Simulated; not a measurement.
AlSi2HF3: results and run times by method

AlSi2HF3 (SMILES [F][Al+][Si](F)=[SiH]F) has 7 atoms, and is taken here with a charge of +1 and with spin multiplicity 1. A run at the MP2/def2-TZVPP level (233 basis functions) finished in 4.2 s, on 2 threads of an Intel Xeon 6975P-C (Granite Rapids). Every run below took under ten seconds.

Neighbour distances include: Si–Si 2.36 Å, Al–Si 2.47 Å, Si–F 1.61 to 1.62 Å, Al–F 1.63 Å. Single points, computed with an electronic-structure code. Each run used 2 threads of an Intel Xeon 6975P-C (Granite Rapids).

Method   Basis                       Energy (hartree)  Correlation energy (hartree)  HOMO–LUMO gap (eV)  Wall time  Notes
PBE0     def2-TZVPD (258 functions)  −1120.92893       –                             4.48                6.3 s      also forces
MP2      def2-TZVPP (233 functions)  −1119.73466       −1.01759                      –                   4.2 s      18 frozen orbitals
CCSD(T)  def2-SVP (101 functions)    −1118.84761       −0.82578                      –                   3.9 s      18 frozen orbitals

No ratio to PBE0/def2-TZVPD is drawn for MP2/def2-TZVPP or CCSD(T)/def2-SVP, since the runs differ in settings.

The MP2/def2-TZVPP run was launched with:
    dft run input.yaml --threads 2 --pin off --max-ram 4350MiB --events-out events.jsonl --progress --plain --runs-dir runs

Times are wall-clock times, each measured once on a shared host, where other jobs can slow it. The times of the program are those of a development build of December 2026. Unless noted, its times include a search for a lower state from other starts. The results hold for the settings shown, and need not be converged.
